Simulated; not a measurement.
How long does B2GP-PLYP take for GeSiH3OF?

GeSiH3OF (SMILES F[SiH]1[O][GeH2]1) has 7 atoms, and is taken here as neutral and with spin multiplicity 3, which need not be its ground state. A run at the B2GP-PLYP/def2-mTZVP level (110 basis functions) took 4.4 s, on 2 threads of an Arm Neoverse V1. Every run below took under a minute.

Neighbour distances include: Ge–Si 2.25 Å, Ge–O 1.91 Å, Si–F 1.59 Å, Si–O 1.62 Å. Single points, run with an electronic-structure code. Each one ran with 2 threads of an Arm Neoverse V1.

Method     Basis                        Energy (hartree)  Dipole (D)  Wall time  Notes
PBE0       aug-cc-pVDZ (136 functions)  −2542.71893       1.30        28 s       restricted open-shell; also forces
B2GP-PLYP  def2-mTZVP (110 functions)   −2542.50250       –           4.4 s      16 frozen orbitals; unrestricted; density fitting

No cost ratio is given, since the runs differ in settings.

The B2GP-PLYP/def2-mTZVP run was launched with:
    dft run in.yaml --threads 2 --pin off --events-out ev --progress --plain --max-ram 4352MiB

Times are wall-clock times, each measured once on a host shared with other jobs, which makes it rough. The times of the program are those of a development build of December 2026. Unless noted, its times include a search for a lower state from other starts. The results hold for the settings shown, and need not be converged.
